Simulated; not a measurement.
# Timings for C4H6SSe: HF and r²SCAN

C4H6SSe (SMILES CC1SC=C[Se]1) has 12 atoms, and is taken here as neutral and with spin multiplicity 1. A run at the r²SCAN-D4/def2-SVP level (136 basis functions) needed 2.1 s, on 4 threads of an Arm Neoverse V1. Every run below took under ten seconds.

Neighbour distances: C–Se 1.90 to 1.99 Å, C–S 1.75 to 1.83 Å, C–C 1.33 to 1.51 Å, C–H 1.08 to 1.09 Å. Single points, run with an electronic-structure code. Each one ran with 4 threads of an Arm Neoverse V1.

| Method | Basis | Energy (hartree) | Wall time | Notes |
| --- | --- | --- | --- | --- |
| r²SCAN-D4 | def2-SVP (136 functions) | −2955.10222 | 2.1 s | no search from other starts |
| HF | STO-3G (53 functions) | −2919.83950 | 0.24 s |  |

No cost ratio is given, since the runs differ in settings.

The r²SCAN-D4/def2-SVP run was launched with `dft run input.yaml --threads 4 --pin off --max-ram 7830MiB --events-out events.jsonl --progress --plain --runs-dir runs`.

Times are wall-clock times, each measured once on a host shared with other jobs, which makes it rough. The times of the program are those of a development build of December 2026. Unless noted, its times include a search for a lower state from other starts. The results hold for the settings shown, and need not be converged.
